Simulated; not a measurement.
What PBE and r²SCAN cost for YbAg2F2

The system is a crystal of composition YbAg2F2. A run at the r²SCAN level (5 atoms, 12×12×12 k mesh) finished in 3.8 min, on 1 thread of an Intel Xeon 6975P-C (Granite Rapids).

Starting cell: 5 atoms, space group R-3m, edges of 6.588 Å, angles of 36.3°, 17.90 Å³ per atom. Relaxation of cell and atoms, computed with an electronic-structure code. Further output: populations. Settings: plane waves to 420 eV with PAW; a 6×6×6 k mesh; spin-polarised. PBE took 3.8 min on 1 thread of an Intel Xeon 6975P-C (Granite Rapids). Result: relaxed volume 21.07 Å³/atom, no gap, net moment 0.23 μB.

Another cell: 5 atoms, space group R-3m, edges of 9.983 Å, angles of 20.7°, 21.80 Å³ per atom. Single point with forces, stress and populations, computed with an electronic-structure code. Settings: plane waves to 500 eV with PAW; a 12×12×12 k mesh; spin-polarised. r²SCAN took 3.8 min on 1 thread of an Intel Xeon 6975P-C (Granite Rapids). Result: no gap, pressure −2.4 GPa, largest force 0.255 eV/Å, net moment 0.20 μB.

The r²SCAN run was launched with:
    dft run input.yaml --threads 1 --pin off --max-ram 2560MiB --backend cpu --events-out ev --progress --plain --runs-dir out

Each time is the wall time of a single run on a host shared with other jobs, which makes it rough. The program was a development build of December 2026, and later builds may differ in speed. With spin, its times can include a search for a lower state. Some runs may not have reached the lowest state. The results hold for the settings shown, and need not be converged.
